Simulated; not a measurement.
# The cost of calculations on C2H5BS

C2H5BS has 9 atoms, and is taken here as neutral and with spin multiplicity 1. A run at the CCSD(T)/def2-TZVPP level (205 basis functions) needed 61 s, on 2 threads of an Arm Neoverse V1. Every run below took under five minutes.

Neighbour distances include: C–S 1.84 Å, B–S 1.79 Å, C–C 1.54 Å, B–C 1.57 Å. Single points, run with an electronic-structure code. Settings: def2-TZVPP (205 functions). Hardware for each run: 2 threads of an Arm Neoverse V1.

| Method | Energy (hartree) | Correlation energy (hartree) | HOMO–LUMO gap (eV) | Wall time | Notes |
| --- | --- | --- | --- | --- | --- |
| PBE-D4 | −501.99743 | – | – | 2.2 s |  |
| r²SCAN-D4 | −502.22077 | – | – | 4.8 s |  |
| B3LYP-D4 | −502.34979 | – | – | 2.9 s |  |
| PBE0-D4 | −502.04906 | – | 6.81 | 3.1 s |  |
| ωB97M-V | −502.23641 | – | – | 9.5 s |  |
| CCSD(T) | −501.59487 | −0.68389 | – | 61 s | 8 frozen orbitals |

On like hardware and at like settings, r²SCAN-D4 took about 2.2 times as long as PBE-D4, ωB97M-V about 4.3 times and CCSD(T) about 27 times.

The CCSD(T) run was launched with `dft run in.yaml --threads 2 --pin off --events-out ev --progress --plain --max-ram 4352MiB`.

Each time is the wall time of a single run on a host shared with other jobs, which makes it rough. The times of the program are those of a development build of December 2026. Unless noted, its times include a search for a lower state from other starts. Results belong to these settings; their convergence is not shown here.
